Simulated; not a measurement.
# The cost of calculations on Mg8Si4O18

The system is a slab of composition Mg8Si4O18. A run at the r²SCAN level (30 atoms, 4×3×1 k mesh) finished in 2.3 min, on 8 threads of an Arm Neoverse N1. Every run below took under five minutes.

Cell: 30 atoms, edges of 4.756, 5.980 and 26.648 Å, angles of 90°. Single points with forces and populations, computed with an electronic-structure code. Settings: a 4×3×1 k mesh; spin-polarised. Each one ran with 8 threads of an Arm Neoverse N1.

| Method | Basis | Largest force (eV/Å) | Net moment (μB) | Wall time |
| --- | --- | --- | --- | --- |
| LDA | PAW, 420 eV | 3.757 | 2.00 | 1.7 min |
| PBE | PAW, 420 eV | 3.363 | 2.00 | 76 s |
| r²SCAN | PAW, 500 eV | 3.702 | 2.00 | 2.3 min |

No ratio to PBE is drawn for r²SCAN, since the runs differ in settings. The forces show that the atoms are well away from equilibrium.

The r²SCAN run was launched with `dft run input.yaml --threads 8 --pin off --max-ram 12288MiB --backend cpu --events-out ev --progress --plain --runs-dir out`.

Each time is the wall time of a single run on a host shared with other jobs, which makes it rough. The program was a development build of December 2026, and later builds may differ in speed. With spin, its times can include a search for a lower state. Some runs may not have reached the lowest state. The results hold for the settings shown, and need not be converged.
